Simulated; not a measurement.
# How long does CCSD(T) take for BO2?

BO2 has 3 atoms, and is taken here as neutral and with spin multiplicity 2. A run at the CCSD(T)/def2-QZVPPD level (192 basis functions) finished in 30 s, on 2 threads of an Intel Xeon Platinum 8488C (Sapphire Rapids). Every run below took under a minute.

Neighbour distances: B–O 1.26 Å. Single points, run with an electronic-structure code. Settings: unrestricted. Hardware for each run: 2 threads of an Intel Xeon Platinum 8488C (Sapphire Rapids).

| Method | Basis | Energy (hartree) | Correlation energy (hartree) | Wall time | Notes |
| --- | --- | --- | --- | --- | --- |
| LDA | def2-TZVPPD | −174.03235 | – | 0.97 s |  |
| PBE-D4 | def2-TZVPPD | −175.19054 | – | 1.3 s |  |
| r²SCAN-D4 | def2-TZVPPD | −175.29094 | – | 2.6 s |  |
| B3LYP-D4 | def2-TZVPPD | −175.38405 | – | 1.3 s |  |
| PBE0-D4 | def2-SVPD (66 functions) | −174.98252 | – | 0.56 s |  |
| ωB97M-V | def2-TZVPPD | −175.32562 | – | 3.5 s |  |
| B2PLYP | def2-TZVPPD | −175.25953 | – | 2.4 s | 3 frozen orbitals |
| CCSD(T) | def2-TZVPPD | −175.05006 | −0.54610 | 7.4 s | 3 frozen orbitals |
| CCSD(T) | def2-QZVPPD (192 functions) | −175.09533 | −0.58339 | 30 s | 3 frozen orbitals |

No ratio to PBE-D4/def2-TZVPPD is drawn for the higher levels, because of different settings or searches for a lower state. ⟨S²⟩ of the unrestricted determinant reaches 0.94, against 0.75 for a pure spin state.

The CCSD(T)/def2-QZVPPD run was launched with `dft run input.yaml --threads 2 --pin off --max-ram 5120MiB --backend cpu --events-out ev --progress --plain --runs-dir out`.

Times are wall-clock times, each measured once on a shared host, where other jobs can slow it. The program was a development build of December 2026, and later builds may differ in speed. Unless noted, its times include a search for a lower state from other starts. Results belong to these settings; their convergence is not shown here.
